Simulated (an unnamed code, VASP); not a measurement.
# How long does HSE06 take for Cs2SiF6?

The system is a crystal of composition Cs2SiF6. A run at the HSE06 level (9 atoms, 2×2×2 k mesh) took 6.7 min in VASP, with 1 MPI rank on an Intel Xeon Platinum 8375C (Ice Lake).

Cell: 9 atoms, space group Fm-3m, edges of 6.280 Å, angles of 60°, 19.46 Å³ per atom. Single points with forces, stress and bands on a path, run with the unnamed code. Settings: a 6×6×6 k mesh; no spin polarisation. Hardware for each run: 2 threads of an Arm Neoverse V1.

| Method | Basis | Gap (eV) | Pressure (GPa) | Largest force (eV/Å) |
| --- | --- | --- | --- | --- |
| PBE | PAW, 420 eV | 7.20 | 2.8 | 0.508 |
| r²SCAN | PAW, 500 eV | 8.10 | 0.0 | 0.001 |

Another cell: 9 atoms, space group Fm-3m, edges of 6.356 Å, angles of 60°, 20.17 Å³ per atom. Single point with forces, stress and fields on a grid, run with VASP 6.6.1. Settings: plane waves to 520 eV with PAW (Cs_sv, F, Si); a 2×2×2 k mesh; no spin polarisation. HSE06 (PRECFOCK = Fast) took 6.7 min with 1 MPI rank on an Intel Xeon Platinum 8375C (Ice Lake). Result: gap 8.99 eV, pressure −6.4 GPa, largest force 2.165 eV/Å.

The forces show that the atoms are well away from equilibrium. The time of HSE06 includes a first step with PBE, which took 28 s.

Each step of the HSE06 run was launched with `mpirun -np 1 vasp_std > vasp.out`.

Each time is the wall time of a single run on a host shared with other jobs, which makes it rough. The unnamed code was a development build of December 2026. Gaps are read on the k mesh, which can miss the band edges. Results belong to these settings; their convergence is not shown here.
